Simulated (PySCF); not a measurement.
# What PBE and CCSD(T) cost for C3H6F3S

C3H6F3S has 13 atoms, and is taken here with a charge of +1 and with spin multiplicity 1. A run at the CCSD(T)/def2-SVP level (132 basis functions) finished in 3.5 min in PySCF, on 2 threads of an Intel Xeon Platinum 8259CL (Cascade Lake).

Neighbour distances: C–S 1.79 to 1.88 Å, C–F 1.31 Å, C–H 1.09 Å. Single points, run with PySCF 2.14.0. Settings: density fitting. Each one ran with 2 threads of an Intel Xeon Platinum 8259CL (Cascade Lake).

| Method | Basis | Energy (hartree) | Correlation energy (hartree) | HOMO–LUMO gap (eV) | Wall time | Notes |
| --- | --- | --- | --- | --- | --- | --- |
| PBE-D4 | def2-TZVPP (312 functions) | −814.96818 | – | 6.62 | 40 s |  |
| SVWN5 | def2-TZVPP (312 functions) | −811.22794 | – | 6.50 | 30 s |  |
| r²SCAN-D4 | def2-TZVPP (312 functions) | −815.35317 | – | 7.14 | 58 s |  |
| B3LYP-D4 | def2-TZVPP (312 functions) | −815.59578 | – | 8.56 | 26 s |  |
| PBE0-D4 | def2-TZVPP (312 functions) | −815.01047 | – | 9.06 | 27 s |  |
| ωB97M-V | def2-TZVPP (312 functions) | −815.41283 | – | 13.46 | 2.7 min |  |
| B2PLYP | def2-TZVPP (312 functions) | −815.16649 | – | – | 28 s | 11 frozen orbitals |
| MP2 | def2-TZVPP (312 functions) | −814.28992 | −1.42061 | – | 7.2 s | 11 frozen orbitals |
| CCSD(T) | def2-SVP (132 functions) | −813.39307 | −1.18248 | – | 3.5 min | 11 frozen orbitals |

At the same numerical settings on the same kind of machine, ωB97M-V/def2-TZVPP took about 4.1 times as long as PBE-D4/def2-TZVPP, B2PLYP/def2-TZVPP about 0.70 times and MP2/def2-TZVPP about 0.18 times. A ratio under one can come from fewer iterations or a quieter host. No ratio to PBE-D4/def2-TZVPP is drawn for CCSD(T)/def2-SVP, since the runs differ in settings.

The CCSD(T)/def2-SVP run was launched with `python input.py`.

Times are wall-clock times, each measured once on a host shared with other jobs, which makes it rough. The results hold for the settings shown, and need not be converged.
